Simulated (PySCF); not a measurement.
What RPA@PBE and G₀W₀@PBE0 cost for MgNH2F

The system is MgNH2F in a periodic box. A run at the G₀W₀@PBE0 level (5 atoms, 1×1×1 k mesh) finished in 12 s in PySCF, on 2 threads of an Intel Xeon at 2.7 GHz, building on an earlier run.

Cell: 5 atoms, edges of 13.000, 13.000 and 11.000 Å, angles of 90°. Single points, computed with PySCF 2.14.0. Settings: Gaussian basis def2-svp (all-electron); a 1×1×1 k mesh; no spin polarisation; integrals read from an earlier run. Each one ran with 2 threads of an Intel Xeon at 2.7 GHz.

Method     Gap (eV)  Correlation energy (eV/atom)  Wall time  Notes
RPA@PBE    –         −3.290                        25 s       3 frozen bands; time includes a second solve with a finite-size correction
G₀W₀@PBE0  8.85      –                             12 s       3 frozen bands

No cost ratio is given, because of a start from an earlier run. The 8.85 eV of G₀W₀@PBE0 is a quasiparticle gap; its starting point has 5.35 eV.

The G₀W₀@PBE0 run was launched with:
    OMP_NUM_THREADS=2 python -u run.py > log

Each time is the wall time of a single run on a shared host, where other jobs can slow it. Gaps lie between the cell's highest filled and lowest empty level on the k mesh. The results hold for the settings shown, and need not be converged.
